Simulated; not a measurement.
# What PBE and PBE0 cost for C22H16F6S4

C22H16F6S4 (SMILES Cc1cc(-c2sc(C(F)(F)F)cc2C)sc1-c1cc(C)c(-c2cc(C)c(C(F)(F)F)s2)s1) has 48 atoms, and is taken here as neutral and with spin multiplicity 1. A run at the PBE0-D4/def2-SVP level (544 basis functions) finished in 4.9 s, on one NVIDIA H100 GPU and 2 threads of an AMD EPYC 7R13 (Zen 3), building on an earlier run. Every run below took under ten seconds.

Neighbour distances: C–S 1.73 to 1.75 Å, C–F 1.35 to 1.36 Å, C–C 1.38 to 1.50 Å, C–H 1.10 to 1.11 Å. Single points, computed with an electronic-structure code. Settings: def2-SVP (544 functions); no search from other starts; density fitting; started from an earlier run. Each run used one NVIDIA H100 GPU and 2 threads of an AMD EPYC 7R13 (Zen 3).

| Method | Energy (hartree) | HOMO–LUMO gap (eV) | Dipole (D) | Wall time | Notes |
| --- | --- | --- | --- | --- | --- |
| PBE-D4 | −3036.06086 | 1.87 | – | 4.0 s |  |
| r²SCAN-D4 | −3037.46799 | 2.00 | 0.84 | 5.5 s | also forces |
| PBE0-D4 | −3036.24028 | 3.20 | – | 4.9 s |  |

No ratio to PBE-D4 is drawn for r²SCAN-D4 or PBE0-D4, because of different settings or a start from an earlier run.

The PBE0-D4 run was launched with `dft run in.yaml --threads 2 --pin off --events-out ev --progress --plain --max-ram 22528MiB --backend cuda --devices 0, --max-vram 18GiB`.

Times are wall-clock times, each measured once on a host shared with other jobs, which makes it rough. Other jobs may have used the GPU too. The program was a development build of December 2026, and later builds may differ in speed. The results hold for the settings shown, and need not be converged.
